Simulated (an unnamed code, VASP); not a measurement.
# BeVFe2: PBE and r²SCAN

The system is a crystal of composition BeVFe2. A relaxation of cell and atoms at the r²SCAN level (4 atoms, 14×14×14 k mesh) took 2.9 min in the unnamed code, on 1 thread of an Intel Xeon Platinum 8488C (Sapphire Rapids).

Starting cell: 4 atoms, space group Fm-3m, edges of 3.884 Å, angles of 60°, 10.36 Å³ per atom. Relaxation of cell and atoms, run with the unnamed code. Further output: populations. Settings: plane waves to 500 eV with PAW; a 14×14×14 k mesh; spin-polarised. r²SCAN took 2.9 min on 1 thread of an Intel Xeon Platinum 8488C (Sapphire Rapids). Result: relaxed volume 10.21 Å³/atom, no gap, net moment 0.98 μB.

The cell is the same as at the start above. Single point with populations, computed with VASP 6.6.1. Settings: plane waves to 600 eV with PAW (Be, Fe, V_sv); a 14×14×14 k mesh; spin-polarised; PBE. Result: no gap, pressure −0.1 GPa, net moment 0.86 μB.

The r²SCAN run was launched with `dft run input.yaml --threads 1 --pin off --max-ram 2560MiB --backend cpu --events-out ev --progress --plain --runs-dir out`.

Each time is the wall time of a single run on a host shared with other jobs, which makes it rough. The unnamed code was a development build of December 2026, and later builds may differ in speed. With spin, its times can include a search for a lower state. Some runs may not have reached the lowest state. The results hold for the settings shown, and need not be converged.
